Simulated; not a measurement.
# Timings for SiH3TeO: PBE, CCSD(T) and more

SiH3TeO has 6 atoms, and is taken here with a charge of −1 and with spin multiplicity 1. A run at the CCSD(T)/def2-TZVPPD level (198 basis functions) needed 1.8 min, on 2 threads of an Arm Neoverse V2. Every run below took under five minutes.

Neighbour distances: Si–Te 2.41 Å, Te–H 1.76 Å, O–H 0.96 to 0.98 Å. No bond of normal length joins H2O and SiHTe, which come within 2.23 Å. Single points, run with an electronic-structure code. Settings: def2-TZVPPD (198 functions); core potential. Each one ran with 2 threads of an Arm Neoverse V2.

| Method | Energy (hartree) | Correlation energy (hartree) | HOMO–LUMO gap (eV) | Wall time | Notes |
| --- | --- | --- | --- | --- | --- |
| PBE-D4 | −634.36873 | – | – | 2.2 s |  |
| r²SCAN-D4 | −634.63125 | – | – | 4.9 s |  |
| B3LYP-D4 | −634.71651 | – | – | 3.4 s |  |
| PBE0-D4 | −634.40436 | – | 2.02 | 3.2 s |  |
| ωB97M-V | −634.51102 | – | – | 17 s |  |
| CCSD(T) | −633.43995 | −0.88355 | – | 1.8 min | 10 frozen orbitals |

At the same numerical settings on the same kind of machine, r²SCAN-D4 took about 2.2 times as long as PBE-D4, ωB97M-V about 7.5 times and CCSD(T) about 48 times. The highest filled level lies above zero in at least one run, where the extra charge is then held only by the finite basis.

The CCSD(T) run was launched with `dft run in.yaml --threads 2 --pin off --events-out ev --progress --plain --max-ram 4352MiB`.

Times are wall-clock times, each measured once on a shared host, where other jobs can slow it. The times of the program are those of a development build of December 2026. Unless noted, its times include a search for a lower state from other starts. Results belong to these settings; their convergence is not shown here.
